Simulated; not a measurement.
# Si3H6F: results and run times by method

Si3H6F (SMILES F[Si+]([SiH3])[SiH3]) has 10 atoms, and is taken here with a charge of +1 and with spin multiplicity 1. A run at the CCSD(T)/def2-SVP level (98 basis functions) needed 5.1 s, on 2 threads of an AMD EPYC 7R43 (Zen 3).

Neighbour distances: Si–Si 2.37 Å, Si–F 1.60 Å, Si–H 1.48 to 1.49 Å. Single points, run with an electronic-structure code. Each run used 2 threads of an AMD EPYC 7R43 (Zen 3).

| Method | Basis | Energy (hartree) | Correlation energy (hartree) | HOMO–LUMO gap (eV) | Wall time | Notes |
| --- | --- | --- | --- | --- | --- | --- |
| PBE0 | def2-TZVPD (223 functions) | −971.27516 | – | 4.70 | 12 s | also forces |
| MP2 | def2-TZVPP (241 functions) | −970.16638 | −0.58990 | – | 6.9 s | 16 frozen orbitals |
| CCSD(T) | def2-SVP (98 functions) | −969.66106 | −0.53304 | – | 5.1 s | 16 frozen orbitals |

No ratio to PBE0/def2-TZVPD is drawn for MP2/def2-TZVPP or CCSD(T)/def2-SVP, since the runs differ in settings.

Another geometry was used too. Neighbour distances: Si–Si 2.39 Å, Si–F 1.61 Å, Si–H 1.47 Å. Single point, computed with an electronic-structure code. Settings: def2-SVP (98 functions); no search from other starts. r²SCAN-D4 took 2.0 s on 2 threads of an AMD EPYC 7R43 (Zen 3). Result: energy −971.16983 hartree, HOMO–LUMO gap 3.28 eV.

The CCSD(T)/def2-SVP run was launched with `dft run input.yaml --threads 2 --pin off --max-ram 4350MiB --events-out events.jsonl --progress --plain --runs-dir runs`.

Times are wall-clock times, each measured once on a host shared with other jobs, which makes it rough. The program was a development build of December 2026, and later builds may differ in speed. Unless noted, its times include a search for a lower state from other starts. The results hold for the settings shown, and need not be converged.
